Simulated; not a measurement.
CH8ClNSi2 at 8 levels of theory: results, times and hardware

CH8ClNSi2 (SMILES [SiH3]CN[SiH2]Cl) has 13 atoms, and is taken here as neutral and with spin multiplicity 1. A run at the CCSD(T)/def2-TZVPP level (300 basis functions) needed 5.9 min, on 4 threads of an Arm Neoverse V1.

Neighbour distances include: Si–Cl 2.07 Å, Si–N 1.70 Å, Si–C 1.89 Å, C–N 1.46 Å. Single points, computed with an electronic-structure code. Each run used 4 threads of an Arm Neoverse V1.

Method     Basis                       Energy (hartree)  Correlation energy (hartree)  HOMO–LUMO gap (eV)  Dipole (D)  Wall time  Notes
PBE-D4     def2-TZVPP (300 functions)  −1136.37794       –                             5.34                1.41        3.8 s      also forces
r²SCAN-D4  def2-TZVPP (300 functions)  −1136.85259       –                             6.03                1.46        7.5 s      also forces
PBE0-D4    def2-TZVPP (300 functions)  −1136.48812       –                             7.49                –           5.5 s
ωB97M-V    def2-TZVPP (300 functions)  −1136.87229       –                             11.35               1.46        18 s       also forces
ωB97X-V    def2-TZVPP (300 functions)  −1136.80651       –                             11.80               –           13 s
B2PLYP     def2-TZVPP (300 functions)  −1136.53493       –                             –                   –           8.5 s      17 frozen orbitals
MP2        def2-QZVPP (564 functions)  −1135.41160       −0.89064                      –                   –           50 s       17 frozen orbitals
CCSD(T)    def2-TZVPP (300 functions)  −1135.41359       −0.92858                      –                   –           5.9 min    17 frozen orbitals

With matching settings and hardware, r²SCAN-D4/def2-TZVPP took about 2.0 times as long as PBE-D4/def2-TZVPP, and ωB97M-V/def2-TZVPP about 4.7 times. No ratio to PBE-D4/def2-TZVPP is drawn for the other higher levels, since the runs differ in settings.

The CCSD(T)/def2-TZVPP run was launched with:
    dft run in.yaml --threads 4 --pin off --events-out ev --progress --plain --max-ram 10444MiB

Each time is the wall time of a single run on a host shared with other jobs, which makes it rough. The times of the program are those of a development build of December 2026. Unless noted, its times include a search for a lower state from other starts. The results hold for the settings shown, and need not be converged.
